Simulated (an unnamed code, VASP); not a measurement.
# Timings for KTaO3: PBEsol and r²SCAN

The system is a crystal of composition KTaO3. A relaxation of cell and atoms at the r²SCAN+rVV10 level (10 atoms, 6×6×6 k mesh) finished in 95 s in the unnamed code, on 4 threads of an Arm Neoverse V1.

Starting cell: 10 atoms, space group R-3, edges of 6.682 Å, angles of 48°, 15.07 Å³ per atom. Relaxation of cell and atoms, run with the unnamed code. Further output: fields on a grid. Settings: plane waves to 500 eV with PAW; a 6×6×6 k mesh; no spin polarisation. r²SCAN+rVV10 took 95 s on 4 threads of an Arm Neoverse V1. Result: relaxed volume 14.98 Å³/atom, gap 5.11 eV.

The cell is the same as at the start above. Single point with forces, stress and fields on a grid, computed with VASP 6.6.1. Settings: plane waves to 600 eV with PAW (K_sv, O, Ta_pv); a 6×6×6 k mesh; no spin polarisation; PBEsol with 1 MPI rank on an AMD EPYC (Zen 5). Result: gap 4.55 eV, pressure 0.7 GPa, largest force 0.099 eV/Å.

The r²SCAN+rVV10 run was launched with `dft run input.yaml --threads 4 --pin off --max-ram 4608MiB --backend cpu --events-out ev --progress --plain --runs-dir out`.

Times are wall-clock times, each measured once on a shared host, where other jobs can slow it. The times of the unnamed code are those of a development build of December 2026. Gaps are read on the k mesh, which can miss the band edges. Results belong to these settings; their convergence is not shown here.
